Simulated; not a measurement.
# Timings for C5H4BrNO: r²SCAN, CCSD(T) and more

C5H4BrNO (SMILES C=Cc1nc(Br)co1) has 12 atoms, and is taken here as neutral and with spin multiplicity 1. A run at the CCSD(T)/def2-SVP level (150 basis functions) finished in 2.3 min, on 2 threads of an Intel Xeon at 2.5 GHz (Skylake/Cascade Lake). Every run below took under five minutes.

Neighbour distances include: C–Br 1.88 Å, C–O 1.37 Å, C–N 1.32 to 1.37 Å, C–C 1.35 to 1.45 Å. Single points, computed with an electronic-structure code. Hardware for each run: 2 threads of an Intel Xeon at 2.5 GHz (Skylake/Cascade Lake).

| Method | Basis | Energy (hartree) | Correlation energy (hartree) | Wall time | Notes |
| --- | --- | --- | --- | --- | --- |
| MP2 | def2-TZVPP (321 functions) | −2894.95580 | −1.48967 | 44 s | 16 frozen orbitals |
| CCSD(T) | def2-SVP (150 functions) | −2894.08626 | −1.30279 | 2.3 min | 16 frozen orbitals |

No ratio is drawn from the two times, since the runs differ in settings.

Another geometry was used too. Neighbour distances include: C–Br 1.86 Å, C–O 1.35 Å, C–N 1.30 to 1.36 Å, C–C 1.33 to 1.44 Å. Single point, computed with an electronic-structure code. Settings: def2-SVP (150 functions); no search from other starts. r²SCAN-D4 took 0.72 s on 4 threads of an AMD EPYC 9R45 (Zen 5). Result: energy −2896.29611 hartree.

The CCSD(T)/def2-SVP run was launched with `dft run input.yaml --threads 2 --pin off --max-ram 5220MiB --events-out events.jsonl --progress --plain --runs-dir runs`.

Each time is the wall time of a single run on a shared host, where other jobs can slow it. The program was a development build of December 2026, and later builds may differ in speed. Unless noted, its times include a search for a lower state from other starts. Results belong to these settings; their convergence is not shown here.
